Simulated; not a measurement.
# Sr2Se2 at 6 levels of theory: results, times and hardware

Sr2Se2 has 4 atoms, and is taken here as neutral and with spin multiplicity 5, which need not be its ground state. A run at the MP2/def2-TZVP level (162 basis functions) took 4.3 s, on 4 threads of an Arm Neoverse V2, building on an earlier run. Every run below took under a minute.

Neighbour distances: Sr–Sr 4.72 Å, Sr–Se 3.06 Å. Single points, run with an electronic-structure code. Settings: def2-TZVP (162 functions); unrestricted; no search from other starts; core potential; started from an earlier run. Each run used 4 threads of an Arm Neoverse V2.
- PBE-D4: 3.9 s; energy −4863.87376 hartree
- r²SCAN-D4: 26 s; energy −4864.59383 hartree
- B3LYP-D4: 9.5 s; energy −4864.68840 hartree
- CAM-B3LYP-D4: 9.5 s; energy −4864.77278 hartree
- PBE0-D4: 21 s; energy −4864.00766 hartree
- MP2 (18 frozen orbitals): 4.3 s; energy −4861.32503 hartree, correlation energy −0.79263 hartree

No ratio to PBE-D4 is drawn for the higher levels, because of a start from an earlier run.

The MP2 run was launched with `dft run in.yaml --threads 4 --pin off --events-out ev --progress --plain --max-ram 4787MiB`.

Each time is the wall time of a single run on a shared host, where other jobs can slow it. The times of the program are those of a development build of December 2026. Results belong to these settings; their convergence is not shown here.
